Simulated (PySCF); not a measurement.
# How long does PBE0 take for C6H4O2?

C6H4O2 (SMILES C#CC#CCC(=O)O) has 12 atoms, and is taken here as neutral and with spin multiplicity 1. A TDDFT calculation at the PBE0/def2-SVPD level (198 basis functions) took 24 s in PySCF, on 1 thread of an Arm Neoverse V1.

Neighbour distances: C–O 1.20 to 1.34 Å, C–C 1.20 to 1.52 Å, O–H 0.97 Å, C–H 1.05 to 1.09 Å. TDDFT calculations with polarisability, run with PySCF 2.14.0 (with in-house routines). Settings: density fitting. Hardware for each run: 1 thread of an Arm Neoverse V1.

| Method | Basis | Lowest singlet excitation (eV) | HOMO–LUMO gap (eV) | Wall time | Notes |
| --- | --- | --- | --- | --- | --- |
| HCTH407 | def2-SVP (132 functions) | 4.80 | 4.77 | 11 s | 6 singlets and 5 triplets; continuum solvent, chloroform |
| PBE0 | def2-SVPD (198 functions) | 4.76 | 6.68 | 24 s | 6 singlets and 2 triplets |

No cost ratio is given, since the runs differ in settings.

Times are wall-clock times, each measured once on a shared host, where other jobs can slow it. The results hold for the settings shown, and need not be converged.
